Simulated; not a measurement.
CuHCl2: results and run times by method

CuHCl2 has 4 atoms, and is taken here as neutral and with spin multiplicity 1. A run at the CCSDT(Q)/def2-SVP level (72 basis functions) took 60 s, on one NVIDIA H100 GPU and 2 threads of an AMD EPYC 7R13 (Zen 3).

Neighbour distances: Cu–Cl 2.07 Å, Cu–H 1.42 Å. Single points, run with an electronic-structure code. Settings: def2-SVP (72 functions); unrestricted.

Method    Energy (hartree)  Correlation energy (hartree)  Wall time  Hardware                                            Notes
BLYP      −2561.09871       –                             2.3 s      1 thread, AMD EPYC 7R13 (Zen 3)
PBE       −2560.39677       –                             2.1 s      1 thread, AMD EPYC 7R13 (Zen 3)
r²SCAN    −2560.96094       –                             6.0 s      1 thread, AMD EPYC 7R13 (Zen 3)
HF        −2557.99167       –                             8.0 s      1 thread, AMD EPYC 7R13 (Zen 3)
B3LYP     −2561.08772       –                             3.1 s      1 thread, AMD EPYC 7R13 (Zen 3)
PBE0      −2560.46458       –                             3.1 s      1 thread, AMD EPYC 7R13 (Zen 3)
ωB97M-V   −2560.87231       –                             12 s       1 thread, AMD EPYC 7R13 (Zen 3)
B2PLYP    −2560.37647       –                             9.5 s      1 thread, AMD EPYC 7R13 (Zen 3)                     19 frozen orbitals
RPA@PBE   −2558.81000       −0.88960                      2.6 s      1 thread, AMD EPYC 7R13 (Zen 3)                     19 frozen orbitals
CCSD(T)   −2558.60109       −0.60941                      24 s       1 thread, AMD EPYC 7R13 (Zen 3)                     19 frozen orbitals
CCSDT(Q)  −2558.60637       −0.61468                      60 s       1 × NVIDIA H100 + 2 threads, AMD EPYC 7R13 (Zen 3)  19 frozen orbitals

No ratio to PBE is drawn for the higher levels, because of different hardware or searches for a lower state. ⟨S²⟩ of the unrestricted determinant reaches 0.68, against 0.00 for a pure spin state. The T1 diagnostic reaches 0.083, so coupled cluster is less dependable here than usual.

The CCSDT(Q) run was launched with:
    dft run in.yaml --threads 2 --pin off --events-out ev --progress --plain --max-ram 24576MiB --backend cuda --devices 0, --max-vram 18GiB

Each time is the wall time of a single run on a host shared with other jobs, which makes it rough. Other jobs may have used the GPU too. The times of the program are those of a development build of December 2026. Unless noted, its times include a search for a lower state from other starts. The results hold for the settings shown, and need not be converged.
